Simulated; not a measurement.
# The cost of calculations on C6H9PSi

C6H9PSi (SMILES Cc1cc([SiH3])ccp1) has 17 atoms, and is taken here as neutral and with spin multiplicity 1. A run at the r²SCAN-D4/def2-SVP level (165 basis functions) took 2.4 s, on 4 threads of an Arm Neoverse V2. Every run below took under ten seconds.

Neighbour distances include: C–P 1.73 to 1.75 Å, Si–C 1.89 Å, C–C 1.38 to 1.50 Å, Si–H 1.46 to 1.47 Å. Single points, run with an electronic-structure code. Hardware for each run: 4 threads of an Arm Neoverse V2.
- r²SCAN-D4 (def2-SVP, 165 functions; no search from other starts): 2.4 s; energy −864.32670 hartree
- HF (STO-3G, 57 functions): 0.24 s; energy −852.17159 hartree

No cost ratio is given, since the runs differ in settings.

The r²SCAN-D4/def2-SVP run was launched with `dft run input.yaml --threads 4 --pin off --max-ram 7830MiB --events-out events.jsonl --progress --plain --runs-dir runs`.

Each time is the wall time of a single run on a host shared with other jobs, which makes it rough. The times of the program are those of a development build of December 2026. Unless noted, its times include a search for a lower state from other starts. Results belong to these settings; their convergence is not shown here.
